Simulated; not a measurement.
# How long does PBE0 take for Ge14H24?

Ge14H24 has 38 atoms, and is taken here with a charge of +1 and with spin multiplicity 2. A run at the PBE0-D4/def2-TZVP level (816 basis functions) needed 21 s, on one NVIDIA H100 GPU and 4 threads of an AMD EPYC 7R13 (Zen 3).

Neighbour distances: Ge–Ge 2.43 Å, Ge–H 1.54 to 1.55 Å. Single points, computed with an electronic-structure code. Settings: def2-TZVP (816 functions); unrestricted; no search from other starts; density fitting. Hardware for each run: one NVIDIA H100 GPU and 4 threads of an AMD EPYC 7R13 (Zen 3).
- PBE-D4 (started from an earlier run): 10 s; energy −29088.04664 hartree
- revPBE-D4 (started from an earlier run): 12 s; energy −29090.29604 hartree
- PBE0-D4: 21 s; energy −29088.81879 hartree

No ratio to PBE-D4 is drawn for PBE0-D4, since the runs differ in settings.

The PBE0-D4 run was launched with `dft run in.yaml --threads 4 --pin off --events-out ev --progress --plain --max-ram 66560MiB --backend cuda --devices 0, --max-vram 37GiB`.

Times are wall-clock times, each measured once on a host shared with other jobs, which makes it rough. Other jobs may have used the GPU too. The program was a development build of December 2026, and later builds may differ in speed. The results hold for the settings shown, and need not be converged.
